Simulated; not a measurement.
How long does PBE0 take for C2H6AuS2?

C2H6AuS2 has 11 atoms, and is taken here with a charge of −1 and with spin multiplicity 1. A run at the PBE0-D4/def2-SVPD level (177 basis functions) needed 2.6 s, on 8 threads of an Intel Xeon at 2.5 GHz (Skylake/Cascade Lake).

Neighbour distances: Au–S 2.30 Å, C–S 1.82 Å, C–H 1.09 Å. Single points, run with an electronic-structure code. Settings: core potential. Each run used 8 threads of an Intel Xeon at 2.5 GHz (Skylake/Cascade Lake).

Method     Basis                      Energy (hartree)  Wall time  Notes
LDA        def2-TZVPPD                −1008.46535       2.9 s
PBE-D4     def2-TZVPPD                −1011.74786       6.2 s
r²SCAN-D4  def2-TZVPPD                −1012.10778       7.6 s
B3LYP-D4   def2-TZVPPD                −1012.25585       8.3 s
PBE0-D4    def2-SVPD (177 functions)  −1011.41072       2.6 s
ωB97M-V    def2-TZVPPD                −1011.96360       19 s
B2PLYP     def2-TZVPPD                −1011.67953       14 s       12 frozen orbitals

On like hardware and at like settings, r²SCAN-D4/def2-TZVPPD took about 1.2 times as long as PBE-D4/def2-TZVPPD, ωB97M-V/def2-TZVPPD about 3.1 times and B2PLYP/def2-TZVPPD about 2.2 times. No ratio to PBE-D4/def2-TZVPPD is drawn for PBE0-D4/def2-SVPD, since the runs differ in settings.

The PBE0-D4/def2-SVPD run was launched with:
    dft run input.yaml --threads 8 --pin off --max-ram 22528MiB --backend cpu --events-out ev --progress --plain --runs-dir out

Times are wall-clock times, each measured once on a host shared with other jobs, which makes it rough. The times of the program are those of a development build of December 2026. Unless noted, its times include a search for a lower state from other starts. The results hold for the settings shown, and need not be converged.
